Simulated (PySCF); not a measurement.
The cost of calculations on C5H2FNO2

C5H2FNO2 (SMILES N#CC(F)C#CC(=O)O) has 11 atoms, and is taken here as neutral and with spin multiplicity 1. An NMR calculation at the PBE0/pcSseg-1 level (163 basis functions) finished in 16 s in PySCF, on 1 thread of an Arm Neoverse V2. Every run below took under a minute.

Neighbour distances include: C–F 1.38 Å, C–O 1.20 to 1.33 Å, C–N 1.14 Å, C–C 1.20 to 1.46 Å. NMR calculations with field gradients, computed with PySCF 2.14.0 (with in-house routines). Settings: density fitting. Hardware for each run: 1 thread of an Arm Neoverse V2.

Method   Basis                     Mean C shielding (ppm)  Mean H shielding (ppm)  HOMO–LUMO gap (eV)  Wall time  Notes
HCTH407  6-311G** (174 functions)  88.8                    25.54                   4.41                29 s       continuum solvent, benzene; also a triplet excitation
PBE0     pcSseg-1 (163 functions)  83.6                    25.43                   6.89                16 s

No ratio is drawn from the two times, since the runs differ in settings.

Each time is the wall time of a single run on a shared host, where other jobs can slow it. The results hold for the settings shown, and need not be converged.
